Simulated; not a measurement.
# What PBE and RPA@PBE cost for Si3S4

Si3S4 has 7 atoms, and is taken here with a charge of −1 and with spin multiplicity 2. A run at the RPA@PBE/def2-TZVPD level (313 basis functions) took 9.0 s, on 4 threads of an Intel Xeon 6975P-C (Granite Rapids), building on an earlier run. Every run below took under a minute.

Neighbour distances: Si–S 2.01 to 2.32 Å, Si–Si 2.45 to 2.50 Å. Single points, computed with an electronic-structure code. Settings: def2-TZVPD (313 functions); unrestricted; no search from other starts; started from an earlier run. Hardware for each run: 4 threads of an Intel Xeon 6975P-C (Granite Rapids).

| Method | Energy (hartree) | Correlation energy (hartree) | Wall time | Notes |
| --- | --- | --- | --- | --- |
| LDA | −2452.69857 | – | 2.9 s |  |
| PBE-D4 | −2460.49858 | – | 5.5 s | also forces |
| r²SCAN-D4 | −2461.40472 | – | 11 s |  |
| HF | −2457.18798 | – | 11 s |  |
| B3LYP-D4 | −2461.71137 | – | 9.5 s |  |
| PBE0-D4 | −2460.68181 | – | 11 s |  |
| MP2 | −2458.19590 | −1.00793 | 12 s | 35 frozen orbitals |
| RPA@PBE | −2458.76276 | −1.68694 | 9.0 s | 35 frozen orbitals |

No ratio to PBE-D4 is drawn for the higher levels, since the runs differ in settings.

The RPA@PBE run was launched with `dft run in.yaml --threads 4 --pin off --events-out ev --progress --plain --max-ram 4787MiB`.

Times are wall-clock times, each measured once on a shared host, where other jobs can slow it. The times of the program are those of a development build of December 2026. The results hold for the settings shown, and need not be converged.
